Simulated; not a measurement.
# C3H5ClSeSi: results and run times by method

C3H5ClSeSi (SMILES C=C1C[SiH](Cl)[Se]1) has 11 atoms, and is taken here as neutral and with spin multiplicity 1. A run at the CCSD(T)/def2-SVP level (135 basis functions) finished in 17 s, on 4 threads of an Arm Neoverse V2.

Neighbour distances include: Si–Se 2.30 Å, C–Se 1.96 Å, Si–Cl 2.08 Å, Si–C 1.90 Å. Single points, run with an electronic-structure code. Each one ran with 4 threads of an Arm Neoverse V2.

| Method | Basis | Energy (hartree) | Correlation energy (hartree) | Wall time | Notes |
| --- | --- | --- | --- | --- | --- |
| MP2 | def2-TZVPP (295 functions) | −3265.96515 | −1.06387 | 7.5 s | 22 frozen orbitals |
| CCSD(T) | def2-SVP (135 functions) | −3265.15239 | −0.94007 | 17 s | 22 frozen orbitals |

No ratio is drawn from the two times, since the runs differ in settings.

Another geometry was used too. Neighbour distances include: Si–Se 2.31 Å, C–Se 1.94 Å, Si–Cl 2.01 Å, Si–C 1.91 Å. Single point, run with an electronic-structure code. Settings: def2-SVP (135 functions); no search from other starts. r²SCAN-D4 took 1.8 s on 4 threads of an Arm Neoverse V2. Result: energy −3267.87597 hartree.

The CCSD(T)/def2-SVP run was launched with `dft run input.yaml --threads 4 --pin off --max-ram 7830MiB --events-out events.jsonl --progress --plain --runs-dir runs`.

Times are wall-clock times, each measured once on a shared host, where other jobs can slow it. The program was a development build of December 2026, and later builds may differ in speed. Unless noted, its times include a search for a lower state from other starts. The results hold for the settings shown, and need not be converged.
